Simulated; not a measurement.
# CH6LiNSi: results and run times by method

CH6LiNSi has 10 atoms, and is taken here as neutral and with spin multiplicity 1. A run at the CCSD(T)/def2-TZVPP level (207 basis functions) took 68 s, on 2 threads of an Arm Neoverse V1. Every run below took under five minutes.

Neighbour distances include: Si–N 1.90 Å, Si–C 1.90 Å, Li–Si 2.35 Å, Li–N 1.92 Å. Single points, computed with an electronic-structure code. Settings: def2-TZVPP (207 functions). Each one ran with 2 threads of an Arm Neoverse V1.
- PBE-D4: 2.7 s; energy −393.25717 hartree
- r²SCAN-D4: 6.0 s; energy −393.46423 hartree
- B3LYP-D4: 3.1 s; energy −393.59967 hartree
- PBE0-D4: 3.2 s; energy −393.30094 hartree, HOMO–LUMO gap 3.76 eV
- ωB97M-V: 11 s; energy −393.47177 hartree
- CCSD(T) (7 frozen orbitals): 68 s; energy −392.89267 hartree, correlation energy −0.63486 hartree

With matching settings and hardware, r²SCAN-D4 took about 2.3 times as long as PBE-D4, ωB97M-V about 4.1 times and CCSD(T) about 26 times.

The CCSD(T) run was launched with `dft run in.yaml --threads 2 --pin off --events-out ev --progress --plain --max-ram 4352MiB`.

Each time is the wall time of a single run on a shared host, where other jobs can slow it. The times of the program are those of a development build of December 2026. Unless noted, its times include a search for a lower state from other starts. The results hold for the settings shown, and need not be converged.
